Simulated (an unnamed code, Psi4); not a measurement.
C4H8S2: results and run times by method

C4H8S2 has 14 atoms, and is taken here with a charge of +1 and with spin multiplicity 2. A run at the CCSD(T)/def2-TZVPP level (320 basis functions) finished in 28 s in the unnamed code, on one NVIDIA H100 GPU and 2 threads of an AMD EPYC 7R13 (Zen 3).

Neighbour distances: C–S 1.80 to 1.81 Å, C–C 1.53 Å, C–H 1.09 Å. Single points, run with the unnamed code. Settings: unrestricted. Hardware for each run: one NVIDIA H100 GPU and 2 threads of an AMD EPYC 7R13 (Zen 3).

Method     Basis                       Energy (hartree)  Correlation energy (hartree)  Wall time  Notes
PBE-D4     def2-TZVPP (320 functions)  −952.87346        –                             5.5 s
r²SCAN-D4  def2-TZVPP (320 functions)  −953.26615        –                             7.5 s
B3LYP-D4   def2-TZVPP (320 functions)  −953.46529        –                             5.5 s
PBE0-D4    def2-TZVPP (320 functions)  −952.95147        –                             4.9 s
ωB97M-V    def2-TZVPP (320 functions)  −953.27218        –                             15 s
B2PLYP     def2-TZVPP (320 functions)  −952.99803        –                             10 s       14 frozen orbitals
MP2        def2-QZVPP (608 functions)  −952.08082        −1.06840                      8.0 s      14 frozen orbitals
CCSD(T)    def2-TZVPP (320 functions)  −952.10246        −1.11950                      28 s       14 frozen orbitals

No ratio to PBE-D4/def2-TZVPP is drawn for the higher levels, because of different settings or searches for a lower state. The T1 diagnostic reaches 0.048, so coupled cluster is less dependable here than usual.

Another geometry was used too. Neighbour distances: C–S 1.80 Å, C–C 1.52 Å, C–H 1.09 to 1.10 Å. Single points, computed with Psi4 1.11. Settings: 6-31G* (108 functions); unrestricted.

Method   Energy (hartree)  Correlation energy (hartree)  Notes
BLYP     −953.18222        –
r²SCAN   −953.13448        –                             also forces
HF       −950.85308        –
ωB97M-V  −953.14832        –
B2PLYP   −952.79542        –                             14 frozen orbitals; density fitting for correlation
MP2      −951.61118        −0.75810                      14 frozen orbitals

The CCSD(T)/def2-TZVPP run was launched with:
    dft run in.yaml --threads 2 --pin off --events-out ev --progress --plain --max-ram 22528MiB --backend cuda --devices 0, --max-vram 18GiB

Each time is the wall time of a single run on a shared host, where other jobs can slow it. Other jobs may have used the GPU too. The times of the unnamed code are those of a development build of December 2026. Unless noted, its times include a search for a lower state from other starts. Results belong to these settings; their convergence is not shown here.
